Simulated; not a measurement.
# The cost of calculations on CaReN3

The system is a crystal of composition CaReN3. A run at the r²SCAN level (20 atoms, 4×4×5 k mesh) took 2.7 min, on 1 thread of an Arm Neoverse V2. Every run below took under five minutes.

Cell: 20 atoms, space group C2/c, edges of 7.343, 7.343 and 6.214 Å, angles of 104.9°, 104.9° and 83.7°, 15.63 Å³ per atom. Single points with forces, stress, populations and field gradients, computed with an electronic-structure code. Settings: a 4×4×5 k mesh; no spin polarisation. Each one ran with 1 thread of an Arm Neoverse V2.

| Method | Basis | Gap (eV) | Pressure (GPa) | Largest force (eV/Å) | Wall time | Notes |
| --- | --- | --- | --- | --- | --- | --- |
| PBE | PAW, 420 eV | 2.00 | 1.1 | 0.109 | 72 s |  |
| r²SCAN | PAW, 500 eV | 2.19 | −2.4 | 0.577 | 2.7 min | also fields on a grid |

No cost ratio is given, since the runs differ in settings.

The r²SCAN run was launched with `dft run input.yaml --threads 1 --pin off --max-ram 2560MiB --backend cpu --events-out ev --progress --plain --runs-dir out`.

Times are wall-clock times, each measured once on a shared host, where other jobs can slow it. The program was a development build of December 2026, and later builds may differ in speed. Gaps are read on the k mesh, which can miss the band edges. Results belong to these settings; their convergence is not shown here.
